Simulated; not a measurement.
# What PBE and r²SCAN cost for Ti3AlC2

The system is a crystal of composition Ti3AlC2. A run at the r²SCAN level (6 atoms, 6×6×10 k mesh) finished in 27 s, on 1 thread of an Arm Neoverse N1. Every run below took under five minutes.

Cell: 6 atoms, space group P6/mmm, edges of 5.550, 5.550 and 2.935 Å, angles of 90°, 90° and 120°, 13.05 Å³ per atom. Single points with forces and stress, computed with an electronic-structure code. Settings: a 6×6×10 k mesh; no spin polarisation. Each run used 1 thread of an Arm Neoverse N1.
- PBE (plane waves to 420 eV with PAW; also bands on a path, DOS, Bader charges, populations and fields on a grid): 98 s; no gap, pressure 0.0 GPa
- r²SCAN (plane waves to 500 eV with PAW): 27 s; no gap, pressure −1.6 GPa

No cost ratio is given, since the runs differ in settings.

The r²SCAN run was launched with `dft run input.yaml --threads 1 --pin off --max-ram 2560MiB --backend cpu --events-out ev --progress --plain --runs-dir out`.

Each time is the wall time of a single run on a shared host, where other jobs can slow it. The program was a development build of December 2026, and later builds may differ in speed. Results belong to these settings; their convergence is not shown here.
